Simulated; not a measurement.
# What PBE and PBE0 cost for Si4Se5

Si4Se5 has 9 atoms, and is taken here as neutral and with spin multiplicity 3, which need not be its ground state. A run at the PBE0-D4/def2-SVP level (232 basis functions) took 43 s, on 4 threads of an Arm Neoverse V2.

Neighbour distances: Si–Se 2.19 to 2.59 Å. Single points, computed with an electronic-structure code. Settings: def2-SVP (232 functions); unrestricted; no search from other starts. Each one ran with 4 threads of an Arm Neoverse V2.
- PBE-D4 (started from an earlier run): 33 s; energy −13161.75278 hartree
- r²SCAN-D4 (started from an earlier run): 44 s; energy −13163.96755 hartree
- PBE0-D4: 43 s; energy −13162.21000 hartree

No ratio to PBE-D4 is drawn for r²SCAN-D4 or PBE0-D4, because of different settings or a start from an earlier run.

The PBE0-D4 run was launched with `dft run in.yaml --threads 4 --pin off --events-out ev --progress --plain --max-ram 6963MiB`.

Each time is the wall time of a single run on a host shared with other jobs, which makes it rough. The program was a development build of December 2026, and later builds may differ in speed. The results hold for the settings shown, and need not be converged.
